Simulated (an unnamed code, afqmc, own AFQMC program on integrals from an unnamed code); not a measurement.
CH4Cl2GeS at 9 levels of theory: results, times and hardware

CH4Cl2GeS has 9 atoms, and is taken here as neutral and with spin multiplicity 1. A run at the CCSD(T)/def2-QZVPP level (476 basis functions) took 38 s in the unnamed code, on one NVIDIA H100 GPU and 1 thread of an AMD EPYC 7R13 (Zen 3).

Neighbour distances include: Ge–Cl 2.14 to 2.16 Å, Ge–S 2.20 Å, C–S 1.82 Å, Ge–H 1.53 Å. Single points, run with the unnamed code. Each run used one NVIDIA H100 GPU and 1 thread of an AMD EPYC 7R13 (Zen 3).

Method   Basis                       Energy (hartree)  Correlation energy (hartree)  Wall time  Notes
PBE      def2-TZVP (214 functions)   −3435.35796       –                             4.2 s      unrestricted
r²SCAN   def2-TZVP (214 functions)   −3436.15853       –                             4.0 s      unrestricted
HF       def2-SVP (120 functions)    −3431.49828       –                             3.9 s      unrestricted
B3LYP    def2-TZVP (214 functions)   −3436.36921       –                             4.0 s      unrestricted
PBE0     def2-TZVP (214 functions)   −3435.52693       –                             5.5 s      unrestricted
ωB97M-V  def2-TZVP (214 functions)   −3436.07084       –                             9.0 s      unrestricted
B2PLYP   def2-TZVP (214 functions)   −3435.43355       –                             3.0 s      30 frozen orbitals; unrestricted
CCSD(T)  def2-TZVPP (261 functions)  −3433.21276       −0.94676                      6.0 s      30 frozen orbitals
CCSD(T)  def2-QZVPP (476 functions)  −3433.36648       −1.02027                      38 s       30 frozen orbitals

No ratio to PBE/def2-TZVP is drawn for the higher levels, because of different settings or searches for a lower state.

The geometry is the same as above. Single point, computed with afqmc (an in-house AFQMC program). Settings: def2-SVP (120 functions); 32 correlated electrons; integrals made beforehand; AFQMC/CISD (phaseless, with the CISD trial state; statistical error 0.23 millihartree). Result: energy −3432.20833 hartree.

The CCSD(T)/def2-QZVPP run was launched with:
    dft run in.yaml --threads 1 --pin off --events-out ev --progress --plain --max-ram 16896MiB --backend cuda --devices 0, --max-vram 18GiB

Each time is the wall time of a single run on a shared host, where other jobs can slow it. Other jobs may have used the GPU too. The times of the unnamed code are those of a development build of December 2026. Unless noted, its times include a search for a lower state from other starts. The results hold for the settings shown, and need not be converged.
